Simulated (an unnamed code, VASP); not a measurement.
# Timings for Mg: r²SCAN

The system is a crystal of composition Mg. A relaxation of cell and atoms at the r²SCAN level (3 atoms, 4×4×4 k mesh) took 2.1 min in the unnamed code, on 2 threads of an Arm Neoverse V1.

Starting cell: 3 atoms, space group C2, edges of 5.259, 5.259 and 5.653 Å, angles of 112.4°, 112.4° and 64.1°, 41.88 Å³ per atom. Relaxation of cell and atoms, computed with the unnamed code. Settings: plane waves to 500 eV with PAW; a 4×4×4 k mesh; no spin polarisation. r²SCAN took 2.1 min on 2 threads of an Arm Neoverse V1. Result: relaxed volume 22.62 Å³/atom, no gap.

Another cell: 1 atom, space group C2/m, edges of 5.881, 5.881 and 3.821 Å, angles of 94.3°, 94.3° and 96.7°, 130.42 Å³ per atom. Single point with fields on a grid, run with VASP 6.6.1. Settings: plane waves to 520 eV with PAW (Mg); a 4×4×6 k mesh; no spin polarisation; LDA with 1 MPI rank on an Intel Xeon 6975P-C (Granite Rapids). Result: gap 0.53 eV, pressure −0.3 GPa.

The r²SCAN run was launched with `dft run input.yaml --threads 2 --pin off --max-ram 5120MiB --backend cpu --events-out ev --progress --plain --runs-dir out`.

Each time is the wall time of a single run on a shared host, where other jobs can slow it. The unnamed code was a development build of December 2026, and later builds may differ in speed. Gaps are read on the k mesh, which can miss the band edges. The results hold for the settings shown, and need not be converged.
